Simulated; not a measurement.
# AlSi2H4F2: results and run times by method

AlSi2H4F2 (SMILES [F][AlH-]([F])[SiH+][SiH2+]) has 9 atoms, and is taken here with a charge of +1 and with spin multiplicity 1. A run at the r²SCAN-D4/def2-SVP level (102 basis functions) needed 2.1 s, on 2 threads of an Intel Xeon Platinum 8259CL (Cascade Lake). Every run below took under ten seconds.

Neighbour distances include: Si–Si 2.38 Å, Al–Si 2.62 Å, Al–F 1.67 to 1.68 Å, Si–H 1.47 to 1.50 Å. Single points, run with an electronic-structure code. Each run used 2 threads of an Intel Xeon Platinum 8259CL (Cascade Lake).

| Method | Basis | Energy (hartree) | HOMO–LUMO gap (eV) | Wall time | Notes |
| --- | --- | --- | --- | --- | --- |
| r²SCAN-D4 | def2-SVP (102 functions) | −1022.69083 | 2.39 | 2.1 s | no search from other starts |
| HF | STO-3G (41 functions) | −1008.45400 | – | 0.36 s |  |

No cost ratio is given, since the runs differ in settings.

The r²SCAN-D4/def2-SVP run was launched with `dft run input.yaml --threads 2 --pin off --max-ram 4350MiB --events-out events.jsonl --progress --plain --runs-dir runs`.

Times are wall-clock times, each measured once on a host shared with other jobs, which makes it rough. The times of the program are those of a development build of December 2026. Unless noted, its times include a search for a lower state from other starts. Results belong to these settings; their convergence is not shown here.
